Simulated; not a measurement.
# What PBE and B3LYP cost for C6HS

C6HS (SMILES C#CC#CC#C[S]) has 8 atoms, and is taken here as neutral and with spin multiplicity 2. A geometry optimisation at the B3LYP-D4/def2-TZVPP level (242 basis functions) finished in 4.4 min, on 4 threads of an Intel Xeon at 2.5 GHz (Skylake/Cascade Lake).

Neighbour distances at the start: C–S 1.59 Å, C–C 1.24 to 1.34 Å, C–H 1.08 Å. Geometry optimisations, computed with an electronic-structure code. Settings: unrestricted. Each one ran with 4 threads of an Intel Xeon at 2.5 GHz (Skylake/Cascade Lake).
- PBE-D4 (def2-SVP, 107 functions): 36 s; energy −626.50571 hartree, dipole 1.87 D
- r²SCAN-D4 (def2-TZVPP, 242 functions): 4.5 min; energy −627.17687 hartree, dipole 1.92 D
- HF (6-31G*, 111 functions): 2.7 min; energy −625.12727 hartree, dipole 2.06 D
- B3LYP-D4 (def2-TZVPP, 242 functions): 4.4 min; energy −627.36400 hartree, dipole 2.03 D
- PBE0-D4 (def2-TZVPP, 242 functions): 3.5 min; energy −626.90858 hartree, dipole 1.99 D

No ratio to PBE-D4/def2-SVP is drawn for r²SCAN-D4/def2-TZVPP, B3LYP-D4/def2-TZVPP or PBE0-D4/def2-TZVPP, since the runs differ in settings. ⟨S²⟩ of the unrestricted determinant reaches 2.22, against 0.75 for a pure spin state.

The B3LYP-D4/def2-TZVPP run was launched with `dft run input.yaml --threads 4 --pin off --max-ram 10240MiB --backend cpu --events-out ev --progress --plain --runs-dir out`.

Each time is the wall time of a single run on a host shared with other jobs, which makes it rough. The times of the program are those of a development build of December 2026. Unless noted, its times include a search for a lower state from other starts. The results hold for the settings shown, and need not be converged.
